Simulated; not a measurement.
# The cost of calculations on In4Sb3

In4Sb3 has 7 atoms, and is taken here with a charge of −1 and with spin multiplicity 1. A run at the HSE06-D4/def2-TZVP level (350 basis functions) took 29 s, on 4 threads of an Arm Neoverse V2, building on an earlier run. Every run below took under a minute.

Neighbour distances: Sb–Sb 2.89 to 2.96 Å, In–Sb 3.05 to 3.43 Å, In–In 3.19 Å. Single points, run with an electronic-structure code. Settings: def2-TZVP (350 functions); no search from other starts; core potential. Each run used 4 threads of an Arm Neoverse V2.
- PBE-D4 (started from an earlier run): 9.5 s; energy −1481.69055 hartree, HOMO–LUMO gap 0.34 eV
- HSE06-D4 (started from an earlier run): 29 s; energy −1481.68116 hartree, HOMO–LUMO gap 0.66 eV
- PBE0-D4: 30 s; energy −1481.68627 hartree, HOMO–LUMO gap 1.31 eV

No ratio to PBE-D4 is drawn for HSE06-D4 or PBE0-D4, because of different settings or a start from an earlier run. The highest filled level lies above zero in at least one run, where the extra charge is then held only by the finite basis.

The HSE06-D4 run was launched with `dft run in.yaml --threads 4 --pin off --events-out ev --progress --plain --max-ram 6963MiB`.

Each time is the wall time of a single run on a shared host, where other jobs can slow it. The program was a development build of December 2026, and later builds may differ in speed. The results hold for the settings shown, and need not be converged.
